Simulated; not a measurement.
# Ti2Pb at 2 levels of theory: results, times and hardware

The system is a crystal of composition Ti2Pb. A relaxation of cell and atoms at the r²SCAN level (3 atoms, 6×6×6 k mesh) took 3.4 min, on 1 thread of an Intel Xeon at 2.5 GHz (Skylake/Cascade Lake).

Starting cell: 3 atoms, space group R-3m, edges of 5.740 Å, angles of 34.9°, 18.39 Å³ per atom. Relaxation of cell and atoms, run with an electronic-structure code. Settings: plane waves to 500 eV with PAW; a 6×6×6 k mesh; no spin polarisation. r²SCAN took 3.4 min on 1 thread of an Intel Xeon at 2.5 GHz (Skylake/Cascade Lake). Result: relaxed volume 20.29 Å³/atom, no gap.

Starting cell: 3 atoms, space group R-3m, edges of 7.220 Å, angles of 25.1°, 19.81 Å³ per atom. Relaxation of cell and atoms, computed with an electronic-structure code. Settings: plane waves to 420 eV with PAW; an 18×18×18 k mesh; no spin polarisation. PBEsol took 2.3 min on 1 thread of an AMD EPYC 7R13 (Zen 3). Result: relaxed volume 19.80 Å³/atom, no gap.

The r²SCAN run was launched with `dft run input.yaml --threads 1 --pin off --max-ram 2560MiB --backend cpu --events-out ev --progress --plain --runs-dir out`.

Each time is the wall time of a single run on a shared host, where other jobs can slow it. The times of the program are those of a development build of December 2026. The results hold for the settings shown, and need not be converged.
